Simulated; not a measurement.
# What BLYP and PBE0 cost for BH2F

BH2F has 4 atoms, and is taken here as neutral and with spin multiplicity 1. A geometry optimisation at the PBE0-D4/6-31G* level (34 basis functions) took 18 s, on 1 thread of an Arm Neoverse V1. Every run below took under a minute.

Neighbour distances at the start: B–F 1.25 Å, H–H 0.70 Å. No bond of normal length joins BF and H2, which come within 2.39 Å. Geometry optimisation, computed with an electronic-structure code. Settings: 6-31G* (34 functions). PBE0-D4 took 18 s on 1 thread of an Arm Neoverse V1. Result: energy −125.68662 hartree, dipole 1.21 D.

Neighbour distances at the start: B–F 1.28 Å, H–H 0.72 Å. No bond of normal length joins BF and H2, which come within 2.39 Å. Geometry optimisation, run with an electronic-structure code. Settings: def2-SVP (38 functions). BLYP-D4 took 4.0 s on 1 thread of an Arm Neoverse V2. Result: energy −125.71248 hartree, dipole 1.26 D.

The PBE0-D4/6-31G* run was launched with `dft run input.yaml --threads 1 --pin off --max-ram 2048MiB --backend cpu --events-out ev --progress --plain --runs-dir out`.

Each time is the wall time of a single run on a host shared with other jobs, which makes it rough. The program was a development build of December 2026, and later builds may differ in speed. Unless noted, its times include a search for a lower state from other starts. The results hold for the settings shown, and need not be converged.
